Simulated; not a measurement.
# W18AsSe35 at 3 levels of theory: results, times and hardware

The system is a supercell of composition W18AsSe35. A run at the HSE06 level (54 atoms, 1×1×1 shifted k mesh) needed 2.7 min, on one NVIDIA H100 GPU and 2 threads of an AMD EPYC 7R13 (Zen 3), building on an earlier run.

Cell: 54 atoms, edges of 9.750, 9.750 and 12.826 Å, angles of 90°, 90° and 120°, 19.55 Å³ per atom. Single points with forces, computed with an electronic-structure code. Settings: a 1×1×1 shifted k mesh; spin-polarised; total moment held. Each one ran with one NVIDIA H100 GPU and 2 threads of an AMD EPYC 7R13 (Zen 3).

| Method | Basis | Gap (eV) | Largest force (eV/Å) | Net moment (μB) | Wall time | Notes |
| --- | --- | --- | --- | --- | --- | --- |
| PBE | PAW (an earlier set), 550 eV | 0.09 | 0.021 | 1.00 | 8.8 s |  |
| r²SCAN | PAW (an earlier set), 500 eV | 0.16 | 0.573 | 1.00 | 24 s |  |
| HSE06 | PAW (an earlier set), 420 eV | – | 0.680 | – | 2.7 min | started from an earlier run; also populations, field gradients and analysis of states |

No ratio to PBE is drawn for r²SCAN or HSE06, since the runs differ in settings. At one k point in this cell, the results of HSE06 may be off.

Times are wall-clock times, each measured once on a host shared with other jobs, which makes it rough. Other jobs may have used the GPU too. The times of the program are those of a development build of December 2026. With spin, its times can include a search for a lower state. Gaps lie between the cell's highest filled and lowest empty level on the k mesh. The 1×1×1 mesh is coarse, and a denser one would cost more. Results belong to these settings; their convergence is not shown here.
